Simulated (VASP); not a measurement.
# HgTe: results and run times by method

The system is a slab of composition HgTe. A run at the HSE06-D3(BJ) level (2 atoms, 6×6×1 k mesh) needed 19 min in VASP, with 1 MPI rank on an Intel Xeon.

Cell: 2 atoms, edges of 4.696, 4.696 and 28.000 Å, angles of 90°, 90° and 120°. Single points with forces and stress, run with VASP 6.6.1. Settings: plane waves to 400 eV with PAW (Hg, Te); no spin polarisation. Each one ran with 1 MPI rank on an Intel Xeon.

| Method | k mesh | Gap (eV) | Largest force (eV/Å) | Wall time | Notes |
| --- | --- | --- | --- | --- | --- |
| PBE-D3(BJ) | 12×12×1 | 0.12 | 0.008 | 3.1 min | also fields on a grid |
| HSE06-D3(BJ) | 6×6×1 | 0.69 | 0.110 | 19 min |  |

No cost ratio is given, since the runs differ in settings. The time of HSE06-D3(BJ) includes a first step with PBE, which took 63 s.

Each step of the HSE06-D3(BJ) run was launched with `mpirun -np 1 vasp_std > vasp.out`.

Each time is the wall time of a single run on a shared host, where other jobs can slow it. Gaps lie between the cell's highest filled and lowest empty level on the k mesh. Results belong to these settings; their convergence is not shown here.
